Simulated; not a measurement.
# Timings for C4H5F3O: LDA, CCSD(T) and more

C4H5F3O (SMILES FC1CC(F)C(F)O1) has 13 atoms, and is taken here as neutral and with spin multiplicity 1. A run at the CCSD(T)/def2-SVP level (137 basis functions) took 59 s, on 4 threads of an Arm Neoverse N1. Every run below took under five minutes.

Neighbour distances: C–F 1.37 to 1.38 Å, C–O 1.38 to 1.40 Å, C–C 1.51 to 1.52 Å, C–H 1.09 Å. Single points, computed with an electronic-structure code. Hardware for each run: 4 threads of an Arm Neoverse N1.

| Method | Basis | Energy (hartree) | Correlation energy (hartree) | HOMO–LUMO gap (eV) | Dipole (D) | Wall time | Notes |
| --- | --- | --- | --- | --- | --- | --- | --- |
| LDA | def2-TZVPP (318 functions) | −526.56577 | – | 7.88 | – | 3.3 s |  |
| revPBE-D4 | def2-TZVPP (318 functions) | −530.27004 | – | 7.92 | – | 5.5 s |  |
| B97M-V | def2-TZVPP (318 functions) | −530.28551 | – | 8.69 | – | 26 s |  |
| r²SCAN-D4 | def2-TZVPP (318 functions) | −530.16700 | – | 8.81 | 2.30 | 13 s | also forces |
| HSE06-D4 | def2-TZVPP (318 functions) | −529.85110 | – | 9.74 | – | 10 s |  |
| PBE0-D4 | def2-TZVPP (318 functions) | −529.87563 | – | 10.52 | – | 9.5 s |  |
| ωB97X-V | def2-TZVPP (318 functions) | −530.25169 | – | 14.91 | – | 21 s |  |
| B2PLYP | def2-TZVPP (318 functions) | −530.06597 | – | – | – | 20 s | 8 frozen orbitals |
| MP2 | def2-TZVPP (318 functions) | −529.41243 | −1.62681 | – | – | 13 s | 8 frozen orbitals |
| RPA@PBE | def2-TZVPP (318 functions) | −530.19570 | −2.50556 | – | – | 19 s | 8 frozen orbitals |
| CCSD(T) | def2-SVP (137 functions) | −528.48595 | −1.34038 | – | – | 59 s | 8 frozen orbitals |

With matching settings and hardware, B2PLYP/def2-TZVPP took about 5.9 times as long as LDA/def2-TZVPP, MP2/def2-TZVPP about 3.9 times and RPA@PBE/def2-TZVPP about 5.7 times. No ratio to LDA/def2-TZVPP is drawn for r²SCAN-D4/def2-TZVPP or CCSD(T)/def2-SVP, since the runs differ in settings.

The CCSD(T)/def2-SVP run was launched with `dft run in.yaml --threads 4 --pin off --events-out ev --progress --plain --max-ram 11315MiB`.

Times are wall-clock times, each measured once on a host shared with other jobs, which makes it rough. The program was a development build of December 2026, and later builds may differ in speed. Unless noted, its times include a search for a lower state from other starts. The results hold for the settings shown, and need not be converged.
